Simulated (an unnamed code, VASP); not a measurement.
# LuHO2: results and run times by method

The system is a periodic cell of composition LuHO2. A relaxation of the atoms at the r²SCAN level (32 atoms, 2×2×2 shifted k mesh) needed 36 s in the unnamed code, on 8 threads of an Intel Xeon 6975P-C (Granite Rapids).

Starting cell: 32 atoms, space group P1, edges of 6.935, 6.935 and 8.276 Å, angles of 73.9°, 73.9° and 61.4°, 10.33 Å³ per atom. Relaxation of the atoms, run with the unnamed code. Settings: plane waves to 500 eV with PAW; a 2×2×2 shifted k mesh; no spin polarisation. r²SCAN took 36 s on 8 threads of an Intel Xeon 6975P-C (Granite Rapids). Result: gap 4.99 eV.

Another cell: 32 atoms, space group P2_1/m, edges of 7.045, 7.045 and 8.393 Å, angles of 73.8°, 73.8° and 61.7°, 10.84 Å³ per atom. Single point with forces, stress and fields on a grid, run with VASP 6.6.1. Settings: plane waves to 600 eV with PAW (H, Lu, O); a 2×2×2 k mesh; no spin polarisation; PBE+U (U = 5.5 eV on O). Result: gap 3.98 eV, pressure −2.5 GPa, largest force 0.815 eV/Å.

The forces show that the atoms are well away from equilibrium. A busy host probably lengthened the run of PBE+U.

The r²SCAN run was launched with `dft run input.yaml --threads 8 --pin off --max-ram 16384MiB --backend cpu --events-out ev --progress --plain --runs-dir out`.

Each time is the wall time of a single run on a host shared with other jobs, which makes it rough. The times of the unnamed code are those of a development build of December 2026. Gaps are read on the k mesh, which can miss the band edges. The results hold for the settings shown, and need not be converged.
